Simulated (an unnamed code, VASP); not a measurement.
# CsSe: results and run times by method

The system is a crystal of composition CsSe. A relaxation of cell and atoms at the r²SCAN level (4 atoms, 10×10×10 k mesh) needed 57 min in VASP, with 1 MPI rank on an Intel Xeon Platinum 8481C (Sapphire Rapids).

Starting cell: 4 atoms, space group Fd-3m, edges of 6.015 Å, angles of 60°, 38.47 Å³ per atom. Relaxation of cell and atoms, run with VASP 6.6.1. Settings: plane waves to 550 eV with PAW (Cs_sv, Se); a 10×10×10 k mesh; no spin polarisation. r²SCAN took 57 min with 1 MPI rank on an Intel Xeon Platinum 8481C (Sapphire Rapids). Result: relaxed volume 37.33 Å³/atom, no gap.

The time of r²SCAN includes a first relaxation with PBE, which took 11 min. A busy host probably lengthened the run of r²SCAN.

The starting cell is the same as at the start above. Relaxation of cell and atoms, computed with the unnamed code. Settings: plane waves to 420 eV with PAW; a 10×10×10 k mesh; no spin polarisation; PBE. Result: relaxed volume 38.11 Å³/atom, no gap.

Each step of the r²SCAN run was launched with `mpirun -np 1 vasp_std > vasp.out`.

Times are wall-clock times, each measured once on a shared host, where other jobs can slow it. The unnamed code was a development build of December 2026. The results hold for the settings shown, and need not be converged.
